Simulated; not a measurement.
# C10H17GeN at 7 levels of theory: results, times and hardware

C10H17GeN has 29 atoms, and is taken here as neutral and with spin multiplicity 1. A run at the MP2/def2-SVP level (271 basis functions) finished in 21 s, on 4 threads of an Arm Neoverse V1, building on an earlier run. Every run below took under five minutes.

Neighbour distances include: Ge–N 1.87 Å, Ge–C 1.95 to 1.96 Å, C–N 1.46 to 1.47 Å, C–C 1.35 to 1.55 Å. Single points, run with an electronic-structure code. Settings: no search from other starts. Each one ran with 4 threads of an Arm Neoverse V1.

| Method | Basis | Energy (hartree) | Correlation energy (hartree) | HOMO–LUMO gap (eV) | Dipole (D) | Wall time | Notes |
| --- | --- | --- | --- | --- | --- | --- | --- |
| LDA | def2-TZVP (491 functions) | −2515.86479 | – | 3.02 | – | 9.0 s | started from an earlier run |
| PBE-D4 | def2-TZVP (491 functions) | −2522.25071 | – | 3.13 | – | 16 s | started from an earlier run |
| B97M-V | def2-TZVP (491 functions) | −2522.75402 | – | 3.71 | – | 67 s | started from an earlier run |
| r²SCAN-D4 | def2-TZVP (491 functions) | −2522.86662 | – | 3.52 | 0.61 | 35 s | started from an earlier run; also forces |
| HF | STO-3G (90 functions) | −2489.39502 | – | 14.47 | – | 2.2 s |  |
| PBE0-D4 | def2-TZVP (491 functions) | −2522.35779 | – | 5.35 | – | 38 s | started from an earlier run |
| MP2 | def2-SVP (271 functions) | −2519.49052 | −1.75868 | – | – | 21 s | 20 frozen orbitals; started from an earlier run |

No ratio to PBE-D4/def2-TZVP is drawn for the higher levels, because of different settings or a start from an earlier run.

The MP2/def2-SVP run was launched with `dft run in.yaml --threads 4 --pin off --events-out ev --progress --plain --max-ram 6963MiB`.

Each time is the wall time of a single run on a host shared with other jobs, which makes it rough. The times of the program are those of a development build of December 2026. The results hold for the settings shown, and need not be converged.
